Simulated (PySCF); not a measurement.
# Timings for C4H3BF2O: BP86, PBE0 and more

C4H3BF2O (SMILES C=C=C(C=O)B(F)F) has 11 atoms, and is taken here as neutral and with spin multiplicity 1. An NMR calculation at the PBE0/pcSseg-1 level (151 basis functions) took 19 s in PySCF, on 1 thread of an Arm Neoverse N1.

Neighbour distances include: C–O 1.20 Å, B–F 1.32 Å, C–C 1.30 to 1.50 Å, B–C 1.55 Å. NMR calculations, run with PySCF 2.14.0 (with in-house routines). Settings: pcSseg-1 (151 functions); density fitting. Each one ran with 1 thread of an Arm Neoverse N1.

| Method | Mean C shielding (ppm) | Mean H shielding (ppm) | HOMO–LUMO gap (eV) | Wall time |
| --- | --- | --- | --- | --- |
| BP86 | 30.4 | 24.40 | 2.76 | 30 s |
| OPBE | 41.8 | 24.34 | 2.77 | 30 s |
| B97-2 | 34.6 | 24.52 | 4.95 | 20 s |
| CAM-B3LYP | 27.0 | 24.50 | 7.88 | 27 s |
| PBE0 | 32.1 | 24.36 | 5.28 | 19 s |

At the same numerical settings on the same kind of machine, PBE0 took about 0.63 times as long as BP86. A ratio under one can come from fewer iterations or a quieter host.

Times are wall-clock times, each measured once on a shared host, where other jobs can slow it. The results hold for the settings shown, and need not be converged.
